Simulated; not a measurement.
# Timings for Ga2SiNH2Cl: HF and r²SCAN

Ga2SiNH2Cl has 7 atoms, and is taken here as neutral and with spin multiplicity 1. A run at the r²SCAN-D4/def2-SVP level (124 basis functions) took 1.8 s, on 2 threads of an Intel Xeon 6975P-C (Granite Rapids).

Neighbour distances include: Ga–Cl 2.40 to 2.58 Å, Ga–Si 2.64 Å, Ga–N 2.12 Å, Si–N 1.68 Å. No bond of normal length joins Ga2SiNHCl and H, which come within 1.86 Å. Single points, run with an electronic-structure code. Hardware for each run: 2 threads of an Intel Xeon 6975P-C (Granite Rapids).

| Method | Basis | Energy (hartree) | HOMO–LUMO gap (eV) | Wall time | Notes |
| --- | --- | --- | --- | --- | --- |
| r²SCAN-D4 | def2-SVP (124 functions) | −4654.53094 | 1.80 | 1.8 s | no search from other starts |
| HF | STO-3G (61 functions) | −4596.71382 | – | 2.9 s |  |

No ratio is drawn from the two times, since the runs differ in settings.

The r²SCAN-D4/def2-SVP run was launched with `dft run input.yaml --threads 2 --pin off --max-ram 4350MiB --events-out events.jsonl --progress --plain --runs-dir runs`.

Each time is the wall time of a single run on a shared host, where other jobs can slow it. The program was a development build of December 2026, and later builds may differ in speed. Unless noted, its times include a search for a lower state from other starts. The results hold for the settings shown, and need not be converged.
